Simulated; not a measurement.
# Timings for C2H5Br3Ge: PBE, PBE0 and more

C2H5Br3Ge has 11 atoms, and is taken here with a charge of +1 and with spin multiplicity 2. A run at the PBE0-D4/def2-TZVP level (284 basis functions) took 7.0 s, on one NVIDIA H100 GPU and 2 threads of an AMD EPYC 7R13 (Zen 3).

Neighbour distances: Ge–Br 2.32 to 2.33 Å, Ge–C 1.97 Å, C–C 1.53 Å, C–H 1.11 Å. Single points, run with an electronic-structure code. Settings: def2-TZVP (284 functions); unrestricted; no search from other starts. Hardware for each run: one NVIDIA H100 GPU and 2 threads of an AMD EPYC 7R13 (Zen 3).
- PBE-D4 (started from an earlier run): 4.7 s; energy −9876.94961 hartree
- B97M-V (started from an earlier run): 7.0 s; energy −9876.73703 hartree
- PBE0-D4: 7.0 s; energy −9877.26501 hartree

No ratio to PBE-D4 is drawn for B97M-V or PBE0-D4, because of different settings or a start from an earlier run.

The PBE0-D4 run was launched with `dft run in.yaml --threads 2 --pin off --events-out ev --progress --plain --max-ram 22528MiB --backend cuda --devices 0, --max-vram 18GiB`.

Each time is the wall time of a single run on a host shared with other jobs, which makes it rough. Other jobs may have used the GPU too. The times of the program are those of a development build of December 2026. The results hold for the settings shown, and need not be converged.
